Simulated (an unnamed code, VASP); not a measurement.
# Sb: results and run times by method

The system is a crystal of composition Sb. A run at the HSE06 level (2 atoms, 9×9×9 k mesh) finished in 15 s in the unnamed code, on one NVIDIA GB300 GPU and 8 threads of an Arm Neoverse V2.

Cell: 2 atoms, space group R-3m, edges of 4.451 Å, angles of 58.1°, 29.78 Å³ per atom. Single points with forces and populations, run with the unnamed code. Settings: a 9×9×9 k mesh; no spin polarisation.

| Method | Basis | Gap (eV) | Largest force (eV/Å) | Wall time | Hardware |
| --- | --- | --- | --- | --- | --- |
| LDA | PAW, 420 eV | 0.08 | 0.100 | 16 s | 1 × NVIDIA H100 + 2 threads, AMD EPYC 7R13 (Zen 3) |
| PBE | PAW, 420 eV | 0.05 | 0.022 | 20 s | 1 × NVIDIA H100 + 2 threads, AMD EPYC 7R13 (Zen 3) |
| r²SCAN | PAW, 500 eV | none | 0.134 | 2.3 s | 1 × NVIDIA GB300 + 8 threads, Arm Neoverse V2 |
| HSE06 | PAW, 420 eV | 0.04 | 0.268 | 15 s | 1 × NVIDIA GB300 + 8 threads, Arm Neoverse V2 |
| PBE0 | PAW, 420 eV | 0.23 | 0.390 | 1.7 min | 1 × NVIDIA H100 + 2 threads, AMD EPYC 7R13 (Zen 3) |

No ratio to PBE is drawn for r²SCAN, HSE06 or PBE0, because of different hardware or settings or a GPU on a shared host. From PBE to PBE0 the gap goes from 0.05 to 0.23 eV.

Starting cell: 2 atoms, space group R-3m, edges of 4.507 Å, angles of 57.1°, 30.20 Å³ per atom. Relaxations of cell and atoms, run with VASP 6.6.1. Settings: no spin polarisation. Each one ran with 1 MPI rank on an Intel Xeon.

| Method | Basis | k mesh | Relaxed volume (Å³/atom) | Gap (eV) |
| --- | --- | --- | --- | --- |
| PBE | PAW (Sb), 500 eV | 11×11×11 | 31.78 | none |
| r²SCAN | PAW (Sb), 550 eV | 14×14×14 | 31.46 | none |

Starting cell: 2 atoms, space group R-3m, edges of 4.645 Å, angles of 57.1°, 33.07 Å³ per atom. Relaxation of cell and atoms, run with VASP 6.6.1. Settings: plane waves to 500 eV with PAW (Sb); a 3×3×3 k mesh; no spin polarisation; HSE06. Result: relaxed volume 31.02 Å³/atom, gap 1.70 eV.

The HSE06 (unnamed code) run was launched with `dft run in.yaml --threads 8 --pin off --max-ram 118750MiB --runs-dir r --events-out ev --progress --plain --backend cuda --devices 0,`.

Times are wall-clock times, each measured once on a shared host, where other jobs can slow it. Other jobs may have used the GPU too. The times of the unnamed code are those of a development build of December 2026. Gaps are read on the k mesh, which can miss the band edges. Results belong to these settings; their convergence is not shown here.
